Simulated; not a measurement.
# Timings for Ge2SiH8S: r²SCAN, CCSD(T) and more

Ge2SiH8S (SMILES [SH][GeH2][SiH2][GeH3]) has 12 atoms, and is taken here as neutral and with spin multiplicity 1. A run at the CCSD(T)/def2-SVP level (140 basis functions) finished in 29 s, on 2 threads of an Intel Xeon Platinum 8259CL (Cascade Lake).

Neighbour distances include: Ge–S 2.26 Å, Ge–Si 2.40 to 2.41 Å, Ge–H 1.54 to 1.55 Å, S–H 1.35 Å. Single points, run with an electronic-structure code. Each run used 2 threads of an Intel Xeon Platinum 8259CL (Cascade Lake).

| Method | Basis | Energy (hartree) | Correlation energy (hartree) | Wall time | Notes |
| --- | --- | --- | --- | --- | --- |
| MP2 | def2-TZVPP (292 functions) | −4842.73431 | −0.82981 | 14 s | 28 frozen orbitals |
| CCSD(T) | def2-SVP (140 functions) | −4841.91086 | −0.77788 | 29 s | 28 frozen orbitals |

No ratio is drawn from the two times, since the runs differ in settings.

Another geometry was used too. Neighbour distances include: Ge–S 2.22 Å, Ge–Si 2.34 to 2.37 Å, Ge–H 1.50 to 1.53 Å, S–H 1.33 Å. Single point, computed with an electronic-structure code. Settings: def2-SVP (140 functions); no search from other starts. r²SCAN-D4 took 3.9 s on 2 threads of an Intel Xeon Platinum 8259CL (Cascade Lake). Result: energy −4845.71545 hartree, HOMO–LUMO gap 5.12 eV.

The CCSD(T)/def2-SVP run was launched with `dft run input.yaml --threads 2 --pin off --max-ram 5220MiB --events-out events.jsonl --progress --plain --runs-dir runs`.

Each time is the wall time of a single run on a shared host, where other jobs can slow it. The program was a development build of December 2026, and later builds may differ in speed. Unless noted, its times include a search for a lower state from other starts. The results hold for the settings shown, and need not be converged.
